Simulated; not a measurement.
The cost of calculations on CuGeSiH5

CuGeSiH5 has 8 atoms, and is taken here as neutral and with spin multiplicity 1. A run at the r²SCAN-D4/def2-SVP level (106 basis functions) needed 2.8 s, on 2 threads of an Arm Neoverse V1.

Neighbour distances include: Ge–Si 2.46 Å, Cu–Si 2.28 Å, Ge–H 1.62 Å, Cu–H 1.55 Å. No bond of normal length joins CuGeSiH3, H and H, which come within 0.80 Å. Single points, computed with an electronic-structure code. Each run used 2 threads of an Arm Neoverse V1.

Method     Basis                     Energy (hartree)  Wall time  Notes
r²SCAN-D4  def2-SVP (106 functions)  −4009.24907       2.8 s      no search from other starts
HF         STO-3G (50 functions)     −3960.41140       2.0 s

No cost ratio is given, since the runs differ in settings.

The r²SCAN-D4/def2-SVP run was launched with:
    dft run input.yaml --threads 2 --pin off --max-ram 4350MiB --events-out events.jsonl --progress --plain --runs-dir runs

Times are wall-clock times, each measured once on a shared host, where other jobs can slow it. The program was a development build of December 2026, and later builds may differ in speed. Unless noted, its times include a search for a lower state from other starts. Results belong to these settings; their convergence is not shown here.
